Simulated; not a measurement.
# Timings for Ga64SiAs63: PBEsol and HSE06

The system is a supercell of composition Ga64SiAs63 with a charge of +1 per cell. A run at the HSE06 level (128 atoms, 1×1×1 shifted k mesh) took 5.6 min, on one NVIDIA GB200 GPU and 8 threads of an Arm Neoverse V2. Every run below took under ten minutes.

Cell: 128 atoms, edges of 16.009 Å, angles of 60°, 22.67 Å³ per atom. Single point with forces, populations and analysis of states, computed with an electronic-structure code. Settings: plane waves to 420 eV with PAW; a 1×1×1 shifted k mesh; no spin polarisation; symmetry off. HSE06 took 5.6 min on one NVIDIA GB200 GPU and 8 threads of an Arm Neoverse V2. Result: largest force 0.094 eV/Å.

At one k point in this cell, the results of HSE06 may be off.

Starting cell: 128 atoms, edges of 16.009 Å, angles of 60°, 22.67 Å³ per atom. Its atoms' positions may differ from those above. Relaxation of the atoms, computed with an electronic-structure code. Further output: populations. Settings: plane waves to 420 eV with PAW; a 1×1×1 shifted k mesh; no spin polarisation; symmetry off. PBEsol took 12 s on one NVIDIA GB200 GPU and 8 threads of an Arm Neoverse V2. Result: no gap.

The HSE06 run was launched with `dft run in.yaml --threads 8 --pin off --max-ram 118750MiB --runs-dir r --events-out ev --progress --plain --backend cuda --devices 0, --max-vram 170GiB`.

Times are wall-clock times, each measured once on a shared host, where other jobs can slow it. Other jobs may have used the GPU too. The program was a development build of December 2026, and later builds may differ in speed. The 1×1×1 mesh is coarse, and a denser one would cost more. The results hold for the settings shown, and need not be converged.
